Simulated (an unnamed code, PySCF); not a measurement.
# C2H7ClSi2: results and run times by method

C2H7ClSi2 has 12 atoms, and is taken here as neutral and with spin multiplicity 1. A run at the MP2/def2-TZVPP level (286 basis functions) took 14 s in the unnamed code, on 2 threads of an Intel Xeon at 2.7 GHz.

Neighbour distances include: Si–Cl 2.08 Å, Si–Si 2.62 Å, Si–C 1.89 to 1.91 Å, Si–H 1.49 Å. Single points, run with the unnamed code. Each one ran with 2 threads of an Intel Xeon at 2.7 GHz.
- MP2 (def2-TZVPP, 286 functions; 17 frozen orbitals): 14 s; energy −1118.07938 hartree, correlation energy −0.77542 hartree
- CCSD(T) (def2-SVP, 117 functions; 17 frozen orbitals): 11 s; energy −1117.53931 hartree, correlation energy −0.68924 hartree

No cost ratio is given, since the runs differ in settings.

Another geometry was used too. Neighbour distances include: Si–Cl 2.07 Å, Si–Si 2.64 Å, Si–C 1.89 to 1.91 Å, Si–H 1.49 Å. NMR calculation, run with PySCF 2.14.0 (with in-house routines). Settings: pcSseg-2 (299 functions); density fitting; B97-2. Result: mean C shielding 179.3 ppm, mean H shielding 28.61 ppm, HOMO–LUMO gap 7.59 eV.

Another geometry was used too. Neighbour distances include: Si–Cl 2.02 Å, Si–Si 2.76 Å, Si–C 1.91 to 1.92 Å, Si–H 1.46 Å. Single point, run with the unnamed code. Settings: def2-SVP (117 functions); no search from other starts. r²SCAN-D4 took 3.6 s on 2 threads of an Intel Xeon at 2.7 GHz. Result: energy −1119.14977 hartree.

The MP2/def2-TZVPP run was launched with `dft run input.yaml --threads 2 --pin off --max-ram 4350MiB --events-out events.jsonl --progress --plain --runs-dir runs`.

Each time is the wall time of a single run on a host shared with other jobs, which makes it rough. The times of the unnamed code are those of a development build of December 2026. Unless noted, its times include a search for a lower state from other starts. Results belong to these settings; their convergence is not shown here.
